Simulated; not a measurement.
# ZnSiNH2Cl: results and run times by method

ZnSiNH2Cl (SMILES N=[Si+][ZnH-][Cl]) has 6 atoms, and is taken here as neutral and with spin multiplicity 1. A run at the r²SCAN-D4/def2-SVP level (91 basis functions) finished in 1.8 s, on 2 threads of an Arm Neoverse V2. Every run below took under ten seconds.

Neighbour distances include: Zn–Cl 2.17 Å, Zn–Si 2.48 Å, Si–N 1.59 Å, Zn–H 1.48 Å. Single points, computed with an electronic-structure code. Each one ran with 2 threads of an Arm Neoverse V2.
- r²SCAN-D4 (def2-SVP, 91 functions; no search from other starts): 1.8 s; energy −2584.41259 hartree, HOMO–LUMO gap 3.78 eV
- HF (STO-3G, 43 functions): 1.6 s; energy −2552.22860 hartree

No cost ratio is given, since the runs differ in settings.

The r²SCAN-D4/def2-SVP run was launched with `dft run input.yaml --threads 2 --pin off --max-ram 4350MiB --events-out events.jsonl --progress --plain --runs-dir runs`.

Times are wall-clock times, each measured once on a host shared with other jobs, which makes it rough. The program was a development build of December 2026, and later builds may differ in speed. Unless noted, its times include a search for a lower state from other starts. Results belong to these settings; their convergence is not shown here.
